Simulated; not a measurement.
# Timings for C2H5BFN: LDA, CCSD(T) and more

C2H5BFN (SMILES C=NB(C)F) has 10 atoms, and is taken here as neutral and with spin multiplicity 1. A run at the CCSD(T)/def2-TZVPP level (225 basis functions) needed 2.0 min, on 2 threads of an AMD EPYC 7B13 (Zen 3). Every run below took under five minutes.

Neighbour distances include: B–F 1.34 Å, C–N 1.24 Å, B–N 1.39 Å, B–C 1.57 Å. Single points, computed with an electronic-structure code. Hardware for each run: 2 threads of an AMD EPYC 7B13 (Zen 3).

| Method | Basis | Energy (hartree) | Correlation energy (hartree) | HOMO–LUMO gap (eV) | Dipole (D) | Wall time | Notes |
| --- | --- | --- | --- | --- | --- | --- | --- |
| LDA | def2-TZVPP (225 functions) | −256.73934 | – | 3.85 | – | 1.4 s |  |
| BLYP-D4 | def2-TZVPP (225 functions) | −258.78738 | – | 4.02 | – | 2.3 s |  |
| B97M-V | def2-TZVPP (225 functions) | −258.81495 | – | 4.69 | – | 8.5 s |  |
| r²SCAN-D4 | def2-TZVPP (225 functions) | −258.70851 | – | 4.47 | 2.41 | 4.7 s | also forces |
| HSE06-D4 | def2-TZVPP (225 functions) | −258.54262 | – | 5.69 | – | 2.9 s |  |
| PBE0-D4 | def2-TZVPP (225 functions) | −258.55623 | – | 6.48 | – | 2.7 s |  |
| r²SCAN0-D4 | def2-TZVPP (225 functions) | −258.67787 | – | 6.80 | – | 4.4 s |  |
| B2PLYP | def2-TZVPP (225 functions) | −258.65349 | – | – | – | 5.5 s | 5 frozen orbitals |
| MP2 | def2-QZVPP (435 functions) | −258.35740 | −0.94185 | – | – | 22 s | 5 frozen orbitals |
| RPA@PBE | def2-TZVPP (225 functions) | −258.75533 | −1.40476 | – | – | 4.9 s | 5 frozen orbitals |
| CCSD(T) | def2-TZVPP (225 functions) | −258.34602 | −0.94213 | – | – | 2.0 min | 5 frozen orbitals |

At the same numerical settings on the same kind of machine, B2PLYP/def2-TZVPP took about 3.9 times as long as LDA/def2-TZVPP, RPA@PBE/def2-TZVPP about 3.5 times and CCSD(T)/def2-TZVPP about 87 times. No ratio to LDA/def2-TZVPP is drawn for r²SCAN-D4/def2-TZVPP or MP2/def2-QZVPP, since the runs differ in settings.

The CCSD(T)/def2-TZVPP run was launched with `dft run in.yaml --threads 2 --pin off --events-out ev --progress --plain --max-ram 4352MiB`.

Each time is the wall time of a single run on a shared host, where other jobs can slow it. The program was a development build of December 2026, and later builds may differ in speed. Unless noted, its times include a search for a lower state from other starts. Results belong to these settings; their convergence is not shown here.
